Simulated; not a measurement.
# GaH3O2Cl2: results and run times by method

GaH3O2Cl2 has 8 atoms, and is taken here as neutral and with spin multiplicity 1. A geometry optimisation at the PBE0-D4/def2-SVP level (111 basis functions) took 87 s, on 2 threads of an Arm Neoverse V1. Every run below took under five minutes.

Neighbour distances at the start: Ga–Cl 2.12 to 2.22 Å, Ga–O 1.77 Å, O–H 0.96 to 0.98 Å. No bond of normal length joins GaHOCl2 and H2O, which come within 2.57 Å. Geometry optimisation, computed with an electronic-structure code. Settings: def2-SVP (111 functions). PBE0-D4 took 87 s on 2 threads of an Arm Neoverse V1. Result: energy −2996.31875 hartree, dipole 3.56 D.

Neighbour distances at the start: Ga–Cl 2.10 to 2.20 Å, Ga–O 1.77 Å, O–H 0.98 to 0.99 Å. No bond of normal length joins GaHOCl2 and H2O, which come within 2.07 Å. Geometry optimisation, computed with an electronic-structure code. Settings: def2-SVP (111 functions). LDA took 29 s on 2 threads of an Arm Neoverse N1. Result: energy −2989.93265 hartree, dipole 3.03 D.

The PBE0-D4 run was launched with `dft run input.yaml --threads 2 --pin off --max-ram 3072MiB --backend cpu --events-out ev --progress --plain --runs-dir out`.

Times are wall-clock times, each measured once on a shared host, where other jobs can slow it. The program was a development build of December 2026, and later builds may differ in speed. Unless noted, its times include a search for a lower state from other starts. The results hold for the settings shown, and need not be converged.
